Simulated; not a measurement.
# The cost of calculations on Al2SiH4F

Al2SiH4F has 8 atoms, and is taken here with a charge of +1 and with spin multiplicity 1. A run at the CCSD(T)/def2-TZVPP level (213 basis functions) finished in 23 s, on 2 threads of an Intel Xeon 6975P-C (Granite Rapids). Every run below took under a minute.

Neighbour distances include: Al–Si 2.44 Å, Al–Al 3.00 Å, Al–F 1.84 Å, Si–H 1.48 Å. Single points, computed with an electronic-structure code. Settings: def2-TZVPP (213 functions). Hardware for each run: 2 threads of an Intel Xeon 6975P-C (Granite Rapids).
- PBE-D4: 1.7 s; energy −875.95532 hartree
- r²SCAN-D4: 2.7 s; energy −876.35080 hartree
- B3LYP-D4: 2.3 s; energy −876.55179 hartree
- PBE0-D4: 2.3 s; energy −876.03002 hartree, HOMO–LUMO gap 4.87 eV
- ωB97M-V: 6.5 s; energy −876.38723 hartree
- CCSD(T) (16 frozen orbitals): 23 s; energy −875.00171 hartree, correlation energy −0.56252 hartree

At the same numerical settings on the same kind of machine, r²SCAN-D4 took about 1.6 times as long as PBE-D4, ωB97M-V about 3.9 times and CCSD(T) about 14 times.

The CCSD(T) run was launched with `dft run in.yaml --threads 2 --pin off --events-out ev --progress --plain --max-ram 4352MiB`.

Times are wall-clock times, each measured once on a shared host, where other jobs can slow it. The times of the program are those of a development build of December 2026. Unless noted, its times include a search for a lower state from other starts. Results belong to these settings; their convergence is not shown here.
